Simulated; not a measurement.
CuSi2HCl: results and run times by method

CuSi2HCl (SMILES [SiH+]=[Si](Cl)[Cu]) has 5 atoms, and is taken here with a charge of +1 and with spin multiplicity 1. A run at the r²SCAN-D4/def2-SVP level (90 basis functions) needed 2.3 s, on 2 threads of an Intel Xeon Platinum 8259CL (Cascade Lake). Every run below took under ten seconds.

Neighbour distances: Cu–Si 2.29 Å, Si–Cl 2.07 Å, Si–Si 2.32 Å, Si–H 1.51 Å. Single points, run with an electronic-structure code. Hardware for each run: 2 threads of an Intel Xeon Platinum 8259CL (Cascade Lake).

Method     Basis                    Energy (hartree)  HOMO–LUMO gap (eV)  Wall time  Notes
r²SCAN-D4  def2-SVP (90 functions)  −2679.35786       1.94                2.3 s      no search from other starts
HF         STO-3G (46 functions)    −2646.45845       –                   4.8 s

No cost ratio is given, since the runs differ in settings.

The r²SCAN-D4/def2-SVP run was launched with:
    dft run input.yaml --threads 2 --pin off --max-ram 4350MiB --events-out events.jsonl --progress --plain --runs-dir runs

Times are wall-clock times, each measured once on a shared host, where other jobs can slow it. The program was a development build of December 2026, and later builds may differ in speed. Unless noted, its times include a search for a lower state from other starts. Results belong to these settings; their convergence is not shown here.
